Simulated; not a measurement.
# What PBE and PBE0 cost for In4O6

In4O6 has 10 atoms, and is taken here as neutral and with spin multiplicity 1. A run at the PBE0-D4/def2-TZVP level (386 basis functions) took 11 s, on 4 threads of an AMD EPYC 9R45 (Zen 5), building on an earlier run. Every run below took under a minute.

Neighbour distances: In–O 2.26 to 2.59 Å, O–O 1.41 to 1.44 Å. Single points, computed with an electronic-structure code. Settings: def2-TZVP (386 functions); no search from other starts; core potential; started from an earlier run. Each one ran with 4 threads of an AMD EPYC 9R45 (Zen 5).
- PBE-D4 (also forces): 3.9 s; energy −1211.60142 hartree, HOMO–LUMO gap 2.14 eV, dipole 3.69 D
- r²SCAN-D4: 6.0 s; energy −1212.06963 hartree, HOMO–LUMO gap 2.53 eV
- PBE0-D4: 11 s; energy −1211.51605 hartree, HOMO–LUMO gap 3.97 eV

No ratio to PBE-D4 is drawn for r²SCAN-D4 or PBE0-D4, since the runs differ in settings.

The PBE0-D4 run was launched with `dft run in.yaml --threads 4 --pin off --events-out ev --progress --plain --max-ram 6963MiB`.

Times are wall-clock times, each measured once on a shared host, where other jobs can slow it. The times of the program are those of a development build of December 2026. Results belong to these settings; their convergence is not shown here.
